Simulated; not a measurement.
# The cost of calculations on Mg3Cl4

Mg3Cl4 has 7 atoms, and is taken here with a charge of +1 and with spin multiplicity 2. A run at the CCSD(T)/def2-SVP level (126 basis functions) took 1.7 min, on 4 threads of an Arm Neoverse V1, building on an earlier run. Every run below took under five minutes.

Neighbour distances: Mg–Cl 2.17 to 2.55 Å. Single points, computed with an electronic-structure code. Settings: unrestricted; no search from other starts; started from an earlier run. Hardware for each run: 4 threads of an Arm Neoverse V1.

| Method | Basis | Energy (hartree) | Correlation energy (hartree) | Wall time | Notes |
| --- | --- | --- | --- | --- | --- |
| PBE-D4 | def2-TZVP (244 functions) | −2440.04910 | – | 6.5 s | also forces |
| r²SCAN-D4 | def2-TZVP (244 functions) | −2440.98134 | – | 16 s |  |
| B3LYP-D4 | def2-TZVP (244 functions) | −2441.30225 | – | 9.5 s |  |
| PBE0-D4 | def2-TZVP (244 functions) | −2440.25611 | – | 11 s |  |
| r²SCAN0-D4 | def2-TZVP (244 functions) | −2440.95372 | – | 18 s |  |
| MP2 | def2-TZVP (244 functions) | −2438.30941 | −1.29116 | 9.0 s | 23 frozen orbitals |
| CCSD(T) | def2-SVP (126 functions) | −2436.85909 | −0.66854 | 1.7 min | 23 frozen orbitals |

No ratio to PBE-D4/def2-TZVP is drawn for the higher levels, since the runs differ in settings.

The CCSD(T)/def2-SVP run was launched with `dft run in.yaml --threads 4 --pin off --events-out ev --progress --plain --max-ram 4787MiB`.

Each time is the wall time of a single run on a shared host, where other jobs can slow it. The program was a development build of December 2026, and later builds may differ in speed. The results hold for the settings shown, and need not be converged.
